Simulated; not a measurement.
How long does CCSD(T) take for C7H8O?

C7H8O (SMILES O=CC1=CC=CCC1) has 16 atoms, and is taken here as neutral and with spin multiplicity 1. A run at the CCSD(T)/def2-SVP level (152 basis functions) finished in 88 s, on 2 threads of an Arm Neoverse V1. Every run below took under five minutes.

Neighbour distances: C–O 1.21 Å, C–C 1.35 to 1.52 Å, C–H 1.09 to 1.12 Å. Single points, computed with an electronic-structure code. Each one ran with 2 threads of an Arm Neoverse V1.

Method   Basis                       Energy (hartree)  Correlation energy (hartree)  HOMO–LUMO gap (eV)  Dipole (D)  Wall time  Notes
PBE0     def2-SVPD (227 functions)   −346.11297        –                             4.63                3.79        13 s       also forces
MP2      def2-TZVPP (360 functions)  −346.04294        −1.34968                      –                   –           27 s       8 frozen orbitals
CCSD(T)  def2-SVP (152 functions)    −345.51921        −1.21048                      –                   –           88 s       8 frozen orbitals

No ratio to PBE0/def2-SVPD is drawn for MP2/def2-TZVPP or CCSD(T)/def2-SVP, since the runs differ in settings.

Another geometry was used too. Neighbour distances: C–O 1.21 Å, C–C 1.34 to 1.53 Å, C–H 1.08 to 1.11 Å. Single point, computed with an electronic-structure code. Settings: def2-SVP (152 functions); no search from other starts. r²SCAN-D4 took 3.9 s on 2 threads of an Arm Neoverse V1. Result: energy −346.29117 hartree, HOMO–LUMO gap 2.93 eV.

The CCSD(T)/def2-SVP run was launched with:
    dft run input.yaml --threads 2 --pin off --max-ram 5220MiB --events-out events.jsonl --progress --plain --runs-dir runs

Times are wall-clock times, each measured once on a host shared with other jobs, which makes it rough. The times of the program are those of a development build of December 2026. Unless noted, its times include a search for a lower state from other starts. Results belong to these settings; their convergence is not shown here.
